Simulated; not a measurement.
# Zn35H2O36: results and run times by method

The system is a supercell of composition Zn35H2O36 with a charge of +1 per cell. A run at the r²SCAN level (73 atoms, 2×2×2 shifted k mesh) needed 8.0 min, on 8 threads of an Intel Xeon at 2.5 GHz (Skylake/Cascade Lake).

Cell: 73 atoms, edges of 9.840, 9.840 and 10.588 Å, angles of 90°, 90° and 120°, 12.16 Å³ per atom. Single points with forces, run with an electronic-structure code. Settings: a 2×2×2 shifted k mesh; spin-polarised; total moment held.

| Method | Basis | Gap (eV) | Largest force (eV/Å) | Net moment (μB) | Wall time | Hardware | Notes |
| --- | --- | --- | --- | --- | --- | --- | --- |
| PBE | PAW (an earlier set), 420 eV | none | 0.089 | 1.00 | 20 s | 1 × NVIDIA H100 + 4 threads, AMD EPYC 7R13 (Zen 3) | started from an earlier run; also populations, field gradients and analysis of states |
| r²SCAN | PAW (an earlier set), 500 eV | none | 0.312 | 1.00 | 8.0 min | 8 threads, Intel Xeon at 2.5 GHz (Skylake/Cascade Lake) |  |
| r²SCAN | PAW (an earlier set), 500 eV | none | 0.312 | 1.00 | 8.7 s | 1 × NVIDIA H100 + 4 threads, AMD EPYC 7R13 (Zen 3) |  |

No ratio to PBE is drawn for r²SCAN (CPU) or r²SCAN (GPU), since the runs differ in hardware or settings.

The r²SCAN (CPU) run was launched with `dft run input.yaml --threads 8 --pin off --max-ram 19783MiB --backend cpu --events-out ev --progress --plain --runs-dir out`.

Each time is the wall time of a single run on a shared host, where other jobs can slow it. Other jobs may have used the GPU too. The times of the program are those of a development build of December 2026. With spin, its times can include a search for a lower state. Results belong to these settings; their convergence is not shown here.
